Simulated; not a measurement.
# CdSiNH5O at 3 levels of theory: results, times and hardware

CdSiNH5O has 9 atoms, and is taken here as neutral and with spin multiplicity 1. A geometry optimisation at the PBE0-D4/def2-TZVP level (169 basis functions) needed 79 s, on 4 threads of an Intel Xeon Platinum 8259CL (Cascade Lake). Every run below took under five minutes.

Neighbour distances include: Cd–Si 3.13 Å, Cd–O 1.97 Å, Cd–N 2.02 Å, Si–O 1.60 Å. Single points, run with an electronic-structure code. Each run used 2 threads of an Arm Neoverse V2.

| Method | Basis | Energy (hartree) | HOMO–LUMO gap (eV) | Wall time | Notes |
| --- | --- | --- | --- | --- | --- |
| r²SCAN-D4 | def2-SVP (102 functions) | −589.96685 | 2.94 | 1.9 s | no search from other starts; core potential |
| HF | STO-3G (51 functions) | −5827.69528 | – | 0.45 s |  |

No ratio is drawn from the two times, since the runs differ in settings.

Neighbour distances at the start include: Cd–Si 3.11 Å, Cd–O 1.98 Å, Cd–N 2.02 Å, Si–O 1.60 Å. Geometry optimisation, run with an electronic-structure code. Settings: def2-TZVP (169 functions); core potential. PBE0-D4 took 79 s on 4 threads of an Intel Xeon Platinum 8259CL (Cascade Lake). Result: energy −590.07165 hartree, dipole 2.78 D.

The PBE0-D4/def2-TZVP run was launched with `dft run in.yaml --threads 4 --pin off --events-out ev --progress --plain --max-ram 10444MiB`.

Times are wall-clock times, each measured once on a shared host, where other jobs can slow it. The times of the program are those of a development build of December 2026. Unless noted, its times include a search for a lower state from other starts. Results belong to these settings; their convergence is not shown here.
